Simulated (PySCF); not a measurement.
# C3H11OY at 2 levels of theory: results, times and hardware

C3H11OY has 16 atoms, and is taken here as neutral and with spin multiplicity 1. A run at the r²SCAN level (142 basis functions) finished in 9.3 s in PySCF, on 4 threads of an Arm Neoverse V2, building on an earlier run. Every run below took under ten seconds.

Neighbour distances: Y–O 2.39 Å, Y–C 2.37 Å, O–H 0.97 Å, C–H 1.11 Å. Single points with forces, computed with PySCF 2.14.0. Settings: Y def2-SVP with ECP28, C def2-SVP, H def2-SVP, O def2-SVP (142 functions); density fitting; started from an earlier run. Hardware for each run: 4 threads of an Arm Neoverse V2.
- TPSS: 8.8 s; energy −234.35610 hartree, HOMO–LUMO gap 2.93 eV, dipole 6.28 D
- r²SCAN: 9.3 s; energy −234.22074 hartree, HOMO–LUMO gap 3.60 eV, dipole 6.28 D

No cost ratio is given, because of a start from an earlier run.

The r²SCAN run was launched with `OMP_NUM_THREADS=4 python run.py`.

Times are wall-clock times, each measured once on a host shared with other jobs, which makes it rough. The results hold for the settings shown, and need not be converged.
